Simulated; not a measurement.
What PBE and PBE0 cost for Si5

Si5 has 5 atoms, and is taken here with a charge of +1 and with spin multiplicity 4, which need not be its ground state. A run at the PBE0-D4/def2-TZVP level (185 basis functions) needed 6.0 s, on 4 threads of an Arm Neoverse V1, building on an earlier run. Every run below took under a minute.

Neighbour distances: Si–Si 2.37 to 2.68 Å. Single points, computed with an electronic-structure code. Settings: unrestricted; no search from other starts. Each one ran with 4 threads of an Arm Neoverse V1.

Method      Basis                      Energy (hartree)  Wall time  Notes
PBE-D4      def2-TZVP (185 functions)  −1446.43687       3.3 s      started from an earlier run
r²SCAN-D4   def2-TZVP (185 functions)  −1447.00955       9.0 s      started from an earlier run
HF          6-31G (65 functions)       −1444.02338       0.55 s
PBE0-D4     def2-TZVP (185 functions)  −1446.54496       6.0 s      started from an earlier run
r²SCANh-D4  def2-TZVP (185 functions)  −1446.99761       11 s       started from an earlier run
ωB97M-V     def2-TZVP (185 functions)  −1447.02923       50 s       started from an earlier run

No ratio to PBE-D4/def2-TZVP is drawn for the higher levels, because of a start from an earlier run. ⟨S²⟩ of the unrestricted determinant reaches 4.09, against 3.75 for a pure spin state.

The PBE0-D4/def2-TZVP run was launched with:
    dft run in.yaml --threads 4 --pin off --events-out ev --progress --plain --max-ram 4787MiB

Times are wall-clock times, each measured once on a host shared with other jobs, which makes it rough. The program was a development build of December 2026, and later builds may differ in speed. Results belong to these settings; their convergence is not shown here.
